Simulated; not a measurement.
# Timings for Ta2Si: PBE, CCSD(T) and more

Ta2Si has 3 atoms, and is taken here as neutral and with spin multiplicity 1. A run at the CCSD(T)/def2-TZVPD level (129 basis functions) took 32 s, on 4 threads of an Arm Neoverse V1, building on an earlier run.

Neighbour distances: Ta–Ta 2.30 Å, Ta–Si 2.45 Å. Single points, run with an electronic-structure code. Settings: core potential; started from an earlier run. Each run used 4 threads of an Arm Neoverse V1.

| Method | Basis | Energy (hartree) | Correlation energy (hartree) | HOMO–LUMO gap (eV) | Wall time | Notes |
| --- | --- | --- | --- | --- | --- | --- |
| BLYP-D4 | def2-TZVP (117 functions) | −403.35436 | – | 0.45 | 1.6 s | no search from other starts |
| PBE-D4 | def2-TZVP (117 functions) | −403.30018 | – | 0.44 | 1.4 s | no search from other starts |
| r²SCAN-D4 | def2-TZVP (117 functions) | −403.37455 | – | 0.75 | 3.0 s | no search from other starts |
| HF | def2-TZVP (117 functions) | −401.44128 | – | 6.39 | 1.6 s | no search from other starts |
| BHLYP-D4 | def2-TZVP (117 functions) | −403.07487 | – | 4.11 | 4.3 s | no search from other starts |
| PBE0-D4 | def2-TZVP (117 functions) | −403.20324 | – | 2.32 | 2.7 s |  |
| B2PLYP | def2-TZVP (117 functions) | −403.01937 | – | – | 3.9 s | 5 frozen orbitals; no search from other starts |
| MP2 | def2-TZVP (117 functions) | −402.39900 | −0.95772 | – | 3.6 s | 5 frozen orbitals; no search from other starts |
| RPA@PBE | def2-TZVP (117 functions) | −402.57823 | −1.18658 | – | 5.5 s | 5 frozen orbitals; no search from other starts |
| CCSD(T) | def2-TZVPD (129 functions) | −402.32120 | −0.87936 | – | 32 s | 5 frozen orbitals; no search from other starts |

No ratio to PBE-D4/def2-TZVP is drawn for the higher levels, because of different settings or a start from an earlier run. The T1 diagnostic reaches 0.050, so coupled cluster is less dependable here than usual.

The CCSD(T)/def2-TZVPD run was launched with `dft run in.yaml --threads 4 --pin off --events-out ev --progress --plain --max-ram 3916MiB`.

Each time is the wall time of a single run on a shared host, where other jobs can slow it. The times of the program are those of a development build of December 2026. Unless noted, its times include a search for a lower state from other starts. Results belong to these settings; their convergence is not shown here.
